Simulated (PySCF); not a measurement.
What BP86 and r²SCAN cost for C8H8Pr

C8H8Pr has 17 atoms, and is taken here with a charge of +1 and with spin multiplicity 1. A run at the r²SCAN level (185 basis functions) needed 19 s in PySCF, on 4 threads of an Arm Neoverse V2, building on an earlier run. Every run below took under a minute.

Neighbour distances: Pr–C 2.58 Å, C–C 1.42 Å, C–H 1.09 Å. Single points with forces, run with PySCF 2.14.0. Settings: Pr lcecp-1-SVP with ECP48, C def2-SVP, H def2-SVP (185 functions); density fitting; 2 f electrons in the core, outside the multiplicity; started from an earlier run. Each run used 4 threads of an Arm Neoverse V2.

Method  Energy (hartree)  HOMO–LUMO gap (eV)  Wall time
BP86    −342.18553        2.76                12 s
r²SCAN  −341.95988        3.08                19 s

No cost ratio is given, because of a start from an earlier run.

The r²SCAN run was launched with:
    OMP_NUM_THREADS=4 python run.py

Each time is the wall time of a single run on a shared host, where other jobs can slow it. The results hold for the settings shown, and need not be converged.
